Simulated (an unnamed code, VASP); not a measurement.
# How long does r²SCAN take for RbAuBr3?

The system is a crystal of composition RbAuBr3. A relaxation of cell and atoms at the r²SCAN+rVV10 level (10 atoms, 4×4×4 k mesh) took 1.9 min in the unnamed code, on 4 threads of an Intel Xeon at 2.5 GHz (Skylake/Cascade Lake).

Starting cell: 10 atoms, space group Pm-3m, edges of 7.505 Å, angles of 60°, 29.89 Å³ per atom. Relaxation of cell and atoms, run with the unnamed code. Settings: plane waves to 500 eV with PAW; a 4×4×4 k mesh; no spin polarisation. r²SCAN+rVV10 took 1.9 min on 4 threads of an Intel Xeon at 2.5 GHz (Skylake/Cascade Lake). Result: relaxed volume 30.20 Å³/atom, no gap.

The cell is the same as at the start above. Single point with forces and stress, computed with VASP 6.6.1. Settings: plane waves to 500 eV with PAW (Au, Br, Rb_sv); a 4×4×4 k mesh; no spin polarisation; PBEsol. Result: no gap, pressure 0.0 GPa.

The r²SCAN+rVV10 run was launched with `dft run input.yaml --threads 4 --pin off --max-ram 4608MiB --backend cpu --events-out ev --progress --plain --runs-dir out`.

Times are wall-clock times, each measured once on a shared host, where other jobs can slow it. The times of the unnamed code are those of a development build of December 2026. The results hold for the settings shown, and need not be converged.
